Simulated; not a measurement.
# The cost of calculations on CH4AlO

CH4AlO (SMILES [CH2][O][AlH2]) has 7 atoms, and is taken here as neutral and with spin multiplicity 2. A run at the r²SCAN-D4/def2-SVP level (66 basis functions) needed 4.2 s, on 1 thread of an Intel Xeon at 2.5 GHz (Skylake/Cascade Lake). Every run below took under ten seconds.

Neighbour distances: Al–O 1.66 Å, C–O 1.34 Å, Al–H 1.53 Å, C–H 1.07 Å. Single points, run with an electronic-structure code. Settings: unrestricted. Hardware for each run: 1 thread of an Intel Xeon at 2.5 GHz (Skylake/Cascade Lake).

| Method | Basis | Energy (hartree) | Wall time | Notes |
| --- | --- | --- | --- | --- |
| r²SCAN-D4 | def2-SVP (66 functions) | −357.86932 | 4.2 s | no search from other starts |
| HF | STO-3G (23 functions) | −352.54687 | 0.42 s |  |

No ratio is drawn from the two times, since the runs differ in settings.

The r²SCAN-D4/def2-SVP run was launched with `dft run input.yaml --threads 1 --pin off --max-ram 2610MiB --events-out events.jsonl --progress --plain --runs-dir runs`.

Times are wall-clock times, each measured once on a shared host, where other jobs can slow it. The times of the program are those of a development build of December 2026. Unless noted, its times include a search for a lower state from other starts. Results belong to these settings; their convergence is not shown here.
